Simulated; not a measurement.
# What r²SCAN and CCSD(T) cost for C3H8AlGa

C3H8AlGa has 13 atoms, and is taken here as neutral and with spin multiplicity 1. A run at the CCSD(T)/def2-SVP level (132 basis functions) took 24 s, on 2 threads of an Arm Neoverse V1. Every run below took under a minute.

Neighbour distances include: Ga–Al 2.60 Å, Al–C 1.95 to 2.00 Å, C–C 1.35 Å, Al–H 1.71 Å. Single points, run with an electronic-structure code. Each one ran with 2 threads of an Arm Neoverse V1.

| Method | Basis | Energy (hartree) | Correlation energy (hartree) | HOMO–LUMO gap (eV) | Dipole (D) | Wall time | Notes |
| --- | --- | --- | --- | --- | --- | --- | --- |
| PBE0 | def2-SVPD (186 functions) | −2285.47689 | – | 5.31 | 0.49 | 8.7 s | also forces |
| MP2 | def2-TZVPP (295 functions) | −2284.27045 | −0.81688 | – | – | 11 s | 17 frozen orbitals |
| CCSD(T) | def2-SVP (132 functions) | −2283.76246 | −0.77391 | – | – | 24 s | 17 frozen orbitals |

No ratio to PBE0/def2-SVPD is drawn for MP2/def2-TZVPP or CCSD(T)/def2-SVP, since the runs differ in settings.

Another geometry was used too. Neighbour distances include: Ga–Al 2.69 Å, Al–C 1.99 to 2.10 Å, C–C 1.34 Å, Al–H 1.66 to 1.67 Å. Single point, computed with an electronic-structure code. Settings: def2-SVP (132 functions); no search from other starts. r²SCAN-D4 took 3.3 s on 2 threads of an Arm Neoverse V1. Result: energy −2285.86130 hartree.

The CCSD(T)/def2-SVP run was launched with `dft run input.yaml --threads 2 --pin off --max-ram 4350MiB --events-out events.jsonl --progress --plain --runs-dir runs`.

Times are wall-clock times, each measured once on a host shared with other jobs, which makes it rough. The program was a development build of December 2026, and later builds may differ in speed. Unless noted, its times include a search for a lower state from other starts. The results hold for the settings shown, and need not be converged.
